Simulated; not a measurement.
InSiPH5O at 4 levels of theory: results, times and hardware

InSiPH5O has 9 atoms, and is taken here with a charge of +1 and with spin multiplicity 1. A run at the CCSD(T)/def2-SVP level (101 basis functions) took 11 s, on 2 threads of an Intel Xeon Platinum 8259CL (Cascade Lake).

Neighbour distances include: In–O 2.50 Å, Si–P 2.27 Å, Si–O 1.72 Å, P–H 1.42 Å. Single points, computed with an electronic-structure code. Settings: core potential. Each one ran with 2 threads of an Intel Xeon Platinum 8259CL (Cascade Lake).

Method   Basis                       Energy (hartree)  Correlation energy (hartree)  HOMO–LUMO gap (eV)  Wall time  Notes
PBE0     def2-TZVPD (227 functions)  −898.78734        –                             5.47                13 s       also forces
MP2      def2-TZVPP (235 functions)  −897.37851        −0.78055                      –                   10 s       15 frozen orbitals
CCSD(T)  def2-SVP (101 functions)    −896.80965        −0.53350                      –                   11 s       15 frozen orbitals

No ratio to PBE0/def2-TZVPD is drawn for MP2/def2-TZVPP or CCSD(T)/def2-SVP, since the runs differ in settings.

Another geometry was used too. Neighbour distances include: In–O 2.43 Å, Si–P 2.23 Å, Si–O 1.73 Å, P–H 1.39 Å. Single point, run with an electronic-structure code. Settings: def2-SVP (101 functions); no search from other starts; core potential. r²SCAN-D4 took 2.1 s on 2 threads of an Intel Xeon Platinum 8259CL (Cascade Lake). Result: energy −898.76735 hartree, HOMO–LUMO gap 3.51 eV.

The CCSD(T)/def2-SVP run was launched with:
    dft run input.yaml --threads 2 --pin off --max-ram 4350MiB --events-out events.jsonl --progress --plain --runs-dir runs

Times are wall-clock times, each measured once on a shared host, where other jobs can slow it. The program was a development build of December 2026, and later builds may differ in speed. Unless noted, its times include a search for a lower state from other starts. The results hold for the settings shown, and need not be converged.
